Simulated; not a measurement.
Timings for LaSi3S3: PBE and r²SCAN

The system is a crystal of composition LaSi3S3. A run at the r²SCAN level (7 atoms, 10×10×10 k mesh) finished in 78 s, on 1 thread of an Arm Neoverse V2.

Cell: 7 atoms, space group I4mm, edges of 6.800 Å, angles of 136.9°, 136.9° and 62.6°, 20.72 Å³ per atom. Single points with forces and stress, run with an electronic-structure code. Settings: a 10×10×10 k mesh; no spin polarisation. Each one ran with 1 thread of an Arm Neoverse V2.

Method  Basis        Gap (eV)  Pressure (GPa)  Largest force (eV/Å)  Wall time  Notes
PBE     PAW, 420 eV  none      0.0             0.007                 3.3 min    also bands on a path, DOS, Bader charges, populations and fields on a grid
r²SCAN  PAW, 500 eV  none      −0.5            0.264                 78 s

No cost ratio is given, since the runs differ in settings.

The r²SCAN run was launched with:
    dft run input.yaml --threads 1 --pin off --max-ram 2560MiB --backend cpu --events-out ev --progress --plain --runs-dir out

Each time is the wall time of a single run on a host shared with other jobs, which makes it rough. The program was a development build of December 2026, and later builds may differ in speed. The results hold for the settings shown, and need not be converged.
